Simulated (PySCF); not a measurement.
# C6H8F2: results and run times by method

C6H8F2 (SMILES FC1CCC2C(F)C12) has 16 atoms, and is taken here as neutral and with spin multiplicity 1. An NMR calculation at the PBE0/pcSseg-1 level (176 basis functions) needed 25 s in PySCF, on 1 thread of an AMD EPYC 7R43 (Zen 3). Every run below took under a minute.

Neighbour distances: C–F 1.36 to 1.38 Å, C–C 1.49 to 1.53 Å, C–H 1.08 to 1.10 Å. NMR calculation with field gradients, computed with PySCF 2.14.0 (with in-house routines). Settings: pcSseg-1 (176 functions); density fitting. PBE0 took 25 s on 1 thread of an AMD EPYC 7R43 (Zen 3). Result: mean C shielding 137.6 ppm, mean H shielding 28.97 ppm, HOMO–LUMO gap 9.05 eV.

Another geometry was used too. Neighbour distances: C–F 1.36 to 1.38 Å, C–C 1.50 to 1.54 Å, C–H 1.08 to 1.10 Å. NMR calculation, computed with PySCF 2.14.0 (with in-house routines). Settings: pcSseg-1 (176 functions); density fitting. mPW1PW91 took 23 s on 1 thread of an Arm Neoverse V2. Result: mean C shielding 135.6 ppm, mean H shielding 29.04 ppm, HOMO–LUMO gap 9.33 eV.

Each time is the wall time of a single run on a shared host, where other jobs can slow it. Results belong to these settings; their convergence is not shown here.
